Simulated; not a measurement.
# In2Ga5: results and run times by method

In2Ga5 has 7 atoms, and is taken here with a charge of +1 and with spin multiplicity 1. A run at the RPA@PBE/def2-SVP level (212 basis functions) took 19 s, on 4 threads of an Arm Neoverse V1, building on an earlier run. Every run below took under five minutes.

Neighbour distances: In–Ga 2.83 to 3.16 Å, Ga–Ga 2.53 to 2.61 Å. Single points, run with an electronic-structure code. Settings: no search from other starts. Hardware for each run: 4 threads of an Arm Neoverse V1.

| Method | Basis | Energy (hartree) | Correlation energy (hartree) | HOMO–LUMO gap (eV) | Wall time | Notes |
| --- | --- | --- | --- | --- | --- | --- |
| PBE-D4 | def2-SVP (212 functions) | −10001.83384 | – | 0.73 | 6.0 s | core potential; started from an earlier run |
| r²SCAN-D4 | def2-TZVP (340 functions) | −10004.56241 | – | 0.90 | 28 s | core potential; started from an earlier run |
| HF | STO-3G (144 functions) | −20869.90903 | – | 5.39 | 45 s |  |
| B3LYP-D4 | def2-TZVP (340 functions) | −10004.88908 | – | 1.59 | 36 s | core potential; started from an earlier run |
| PBE0-D4 | def2-SVP (212 functions) | −10001.98413 | – | 1.86 | 15 s | core potential; started from an earlier run |
| PBE-QIDH | def2-TZVP (340 functions) | −10001.09095 | – | – | 59 s | 53 frozen orbitals; core potential; started from an earlier run |
| MP2 | def2-SVP (212 functions) | −9994.50673 | −1.24829 | – | 26 s | 53 frozen orbitals; core potential; started from an earlier run |
| RPA@PBE | def2-SVP (212 functions) | −9994.86726 | −1.72729 | – | 19 s | 53 frozen orbitals; core potential; started from an earlier run |

No ratio to PBE-D4/def2-SVP is drawn for the higher levels, because of different settings or a start from an earlier run.

The RPA@PBE/def2-SVP run was launched with `dft run in.yaml --threads 4 --pin off --events-out ev --progress --plain --max-ram 4787MiB`.

Times are wall-clock times, each measured once on a shared host, where other jobs can slow it. The times of the program are those of a development build of December 2026. Results belong to these settings; their convergence is not shown here.
